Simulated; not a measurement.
# What PBE and CCSD(T) cost for CH3Cl2F

CH3Cl2F (SMILES CF.ClCl) has 7 atoms, and is taken here as neutral and with spin multiplicity 1. A run at the CCSD(T)/def2-TZVPPD level (230 basis functions) took 22 s, on 4 threads of an Intel Xeon 6975P-C (Granite Rapids). Every run below took under a minute.

Neighbour distances: Cl–Cl 1.98 Å, C–F 1.38 Å, C–H 1.09 Å. No bond of normal length joins Cl2 and CH3F, which come within 3.14 Å. Single points, computed with an electronic-structure code. Each run used 4 threads of an Intel Xeon 6975P-C (Granite Rapids).

| Method | Basis | Energy (hartree) | Correlation energy (hartree) | Wall time | Notes |
| --- | --- | --- | --- | --- | --- |
| PBE-D4 | def2-TZVPPD (230 functions) | −1059.67683 | – | 0.90 s |  |
| revPBE-D4 | def2-TZVPPD (230 functions) | −1059.99802 | – | 0.95 s |  |
| B97M-V | def2-TZVPPD (230 functions) | −1059.91644 | – | 2.7 s |  |
| r²SCAN-D4 | def2-TZVPPD (230 functions) | −1060.06550 | – | 1.5 s |  |
| HF | STO-3G (31 functions) | −1046.27887 | – | 0.10 s |  |
| B3LYP-D4 | def2-TZVPPD (230 functions) | −1060.23871 | – | 1.3 s |  |
| HSE06-D4 | def2-TZVPPD (230 functions) | −1059.72908 | – | 1.4 s |  |
| ωB97M-V | def2-TZVPPD (230 functions) | −1060.09968 | – | 3.3 s |  |
| B2PLYP | def2-TZVPPD (230 functions) | −1059.84638 | – | 2.2 s | 12 frozen orbitals |
| MP2 | def2-QZVPPD (386 functions) | −1059.00959 | −0.89185 | 7.0 s | 12 frozen orbitals |
| CCSD(T) | def2-TZVPPD (230 functions) | −1058.98825 | −0.90157 | 22 s | 12 frozen orbitals |

At the same numerical settings on the same kind of machine, ωB97M-V/def2-TZVPPD took about 1.2 times as long as B97M-V/def2-TZVPPD, B2PLYP/def2-TZVPPD about 0.81 times and CCSD(T)/def2-TZVPPD about 7.9 times. A ratio under one can come from fewer iterations or a quieter host. No ratio to B97M-V/def2-TZVPPD is drawn for MP2/def2-QZVPPD, since the runs differ in settings.

The CCSD(T)/def2-TZVPPD run was launched with `dft run in.yaml --threads 4 --pin off --events-out ev --progress --plain --max-ram 9574MiB`.

Times are wall-clock times, each measured once on a host shared with other jobs, which makes it rough. The program was a development build of December 2026, and later builds may differ in speed. Unless noted, its times include a search for a lower state from other starts. The results hold for the settings shown, and need not be converged.
